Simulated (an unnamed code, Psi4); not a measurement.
# BSiH4: results and run times by method

BSiH4 (SMILES [BH][SiH3]) has 6 atoms, and is taken here as neutral and with spin multiplicity 4, which need not be its ground state.

Neighbour distances: B–Si 1.91 Å, Si–H 1.48 Å, B–H 1.16 Å. Single points, run with the unnamed code. Settings: STO-3G (18 functions); unrestricted. Each run used 1 thread of an Intel Xeon Platinum 8259CL (Cascade Lake).

| Method | Energy (hartree) | Correlation energy (hartree) | Wall time | Notes |
| --- | --- | --- | --- | --- |
| PBE | −312.52090 | – | 2.3 s |  |
| SVWN5 | −311.20990 | – | 1.2 s |  |
| r²SCAN | −312.70046 | – | 4.8 s |  |
| HF | −311.98695 | – | 0.18 s |  |
| B3LYP | −312.74113 | – | 3.3 s |  |
| HSE06 | −312.56442 | – | 4.2 s |  |
| ωB97M-V | −312.72324 | – | 28 s |  |
| B2PLYP | −312.52347 | – | 2.8 s | 6 frozen orbitals |
| MP2 | −312.04168 | −0.05473 | 0.18 s | 6 frozen orbitals |
| RPA@PBE | −312.12372 | −0.16153 | 3.6 s | 6 frozen orbitals |
| CCSD(T) | −312.07347 | −0.08651 | 0.50 s | 6 frozen orbitals |
| CCSDT | −312.07395 | −0.08700 | 1.2 s | 6 frozen orbitals |
| CCSDT(Q) | −312.07397 | −0.08701 | 1.5 s | 6 frozen orbitals |
| CCSDTQ | −312.07397 | −0.08702 | 38 s | 6 frozen orbitals |
| full CI | −312.07391 | – | 3.6 s | 6 frozen orbitals |

No ratio to PBE is drawn for the higher levels, because of different settings or searches for a lower state. CCSDTQ lies 0.50 millihartree below CCSD(T).

The geometry is the same as above. Single points, computed with Psi4 1.11. Settings: def2-TZVP (92 functions); unrestricted.

| Method | Energy (hartree) | Correlation energy (hartree) | Dipole (D) | Notes |
| --- | --- | --- | --- | --- |
| revPBE | −316.43583 | – | 1.17 | also forces |
| r²SCAN | −316.45756 | – | 1.23 | also forces |
| PBE0 | −316.33312 | – | 1.20 |  |
| MP3 | −315.93848 | −0.20914 | – | 6 frozen orbitals |

No ratio to revPBE is drawn for r²SCAN, PBE0 or MP3, since the runs differ in hardware or settings.

The MP3/def2-TZVP run was launched with `psi4 -i calc.inp -o calc.out -n 1`.

Times are wall-clock times, each measured once on a shared host, where other jobs can slow it. The unnamed code was a development build of December 2026, and later builds may differ in speed. Unless noted, its times include a search for a lower state from other starts. The results hold for the settings shown, and need not be converged.
